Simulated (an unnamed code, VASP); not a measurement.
Timings for CrSe2: PBE, HSE06 and more

The system is a slab of composition CrSe2. A run at the HSE06 level (3 atoms, 6×6×1 k mesh) finished in 20 s in the unnamed code, on one NVIDIA H100 GPU and 2 threads of an AMD EPYC 7R13 (Zen 3).

Cell: 3 atoms, edges of 3.233, 3.233 and 29.998 Å, angles of 90°, 90° and 120°. Single points with forces and stress, computed with the unnamed code. Settings: no spin polarisation.

Method  Basis        k mesh   Gap (eV)  Largest force (eV/Å)  Wall time  Hardware                                            Notes
PBE     PAW, 420 eV  12×12×1  none      0.287                 5.0 s      2 threads, AMD EPYC 7R13 (Zen 3)                    also bands on a path
r²SCAN  PAW, 500 eV  12×12×1  none      0.002                 9.5 s      2 threads, AMD EPYC 7R13 (Zen 3)                    also bands on a path
HSE06   PAW, 420 eV  6×6×1    none      0.141                 20 s       1 × NVIDIA H100 + 2 threads, AMD EPYC 7R13 (Zen 3)  also bands on a path
PBE0    PAW, 420 eV  6×6×1    none      0.147                 29 s       1 × NVIDIA H100 + 2 threads, AMD EPYC 7R13 (Zen 3)

No ratio to PBE is drawn for r²SCAN, HSE06 or PBE0, since the runs differ in hardware or settings.

The cell is the same as above. Single points with forces and stress, run with VASP 6.6.1. Settings: a 6×6×1 k mesh; no spin polarisation.

Method  Basis                    Gap (eV)  Largest force (eV/Å)  Hardware                      Notes
PBE     PAW (Cr_pv, Se), 400 eV  none      0.284                 1 MPI rank, Intel Xeon        also fields on a grid
r²SCAN  PAW (Cr_pv, Se), 440 eV  none      0.025                 1 MPI rank, Intel Xeon
PBE0    PAW (Cr_pv, Se), 400 eV  none      0.315                 1 MPI rank, AMD EPYC (Zen 5)

r²SCAN and PBE0 include a first step with PBE.

The starting cell is the same as above. Relaxation of the atoms and part of the cell, run with the unnamed code. Further output: fields on a grid. Settings: plane waves to 420 eV with PAW; a 6×6×1 k mesh; no spin polarisation. HSE06 took 96 s on one NVIDIA H100 GPU and 2 threads of an AMD EPYC 7R13 (Zen 3). Result: no gap.

Another structure of this composition, at the start: 3 atoms, edges of 3.210, 3.210 and 30.460 Å, angles of 90°, 90° and 120°. Relaxations of the atoms and part of the cell, computed with the unnamed code. Settings: a 12×12×1 k mesh; no spin polarisation. Hardware for each run: one NVIDIA H100 GPU and 2 threads of an AMD EPYC 7R13 (Zen 3).

Method  Basis        Gap (eV)  Wall time
PBEsol  PAW, 420 eV  0.84      26 s
r²SCAN  PAW, 500 eV  0.78      7.4 s

No ratio is drawn from the two times, since the runs differ in settings.

Each step of the PBE0 (VASP) run was launched with:
    mpirun -np 1 vasp_std > vasp.out

Times are wall-clock times, each measured once on a shared host, where other jobs can slow it. Other jobs may have used the GPU too. The unnamed code was a development build of December 2026, and later builds may differ in speed. Gaps lie between the cell's highest filled and lowest empty level on the k mesh. Results belong to these settings; their convergence is not shown here.
